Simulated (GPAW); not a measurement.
How long does r²SCAN take for Zr4P5?

The system is a slab of composition Zr4P5. A run at the r²SCAN level (9 atoms, 8×8×1 k mesh) needed 7.2 min in GPAW, on 1 thread of an Intel Xeon at 2.7 GHz. Every run below took under ten minutes.

Cell: 9 atoms, edges of 3.726, 3.726 and 27.171 Å, angles of 90°, 90° and 120°. Single points with forces, computed with GPAW 26.7.0. Settings: plane waves to 450 eV with PAW; an 8×8×1 k mesh; no spin polarisation. Hardware for each run: 1 thread of an Intel Xeon at 2.7 GHz.

Method  Gap (eV)  Largest force (eV/Å)  Wall time
PBE     none      1.500                 2.9 min
r²SCAN  none      1.854                 7.2 min

On like hardware and at like settings, r²SCAN took about 2.5 times as long as PBE. The forces show that the atoms are well away from equilibrium.

The r²SCAN run was launched with:
    OMP_NUM_THREADS=1 python run.py

Each time is the wall time of a single run on a host shared with other jobs, which makes it rough. The results hold for the settings shown, and need not be converged.
